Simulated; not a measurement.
# C4H9Al: results and run times by method

C4H9Al (SMILES [AlH2][CH2]C1CC1) has 14 atoms, and is taken here as neutral and with spin multiplicity 1. A run at the r²SCAN-D4/def2-SVP level (119 basis functions) finished in 1.3 s, on 2 threads of an Intel Xeon Platinum 8488C (Sapphire Rapids). Every run below took under ten seconds.

Neighbour distances: Al–C 2.00 Å, C–C 1.50 to 1.52 Å, Al–H 1.55 Å, C–H 1.08 to 1.10 Å. Single points, run with an electronic-structure code. Hardware for each run: 2 threads of an Intel Xeon Platinum 8488C (Sapphire Rapids).

| Method | Basis | Energy (hartree) | Wall time | Notes |
| --- | --- | --- | --- | --- |
| r²SCAN-D4 | def2-SVP (119 functions) | −399.89060 | 1.3 s | no search from other starts |
| HF | STO-3G (38 functions) | −393.83346 | 0.16 s |  |

No ratio is drawn from the two times, since the runs differ in settings.

The r²SCAN-D4/def2-SVP run was launched with `dft run input.yaml --threads 2 --pin off --max-ram 4350MiB --events-out events.jsonl --progress --plain --runs-dir runs`.

Each time is the wall time of a single run on a host shared with other jobs, which makes it rough. The times of the program are those of a development build of December 2026. Unless noted, its times include a search for a lower state from other starts. The results hold for the settings shown, and need not be converged.
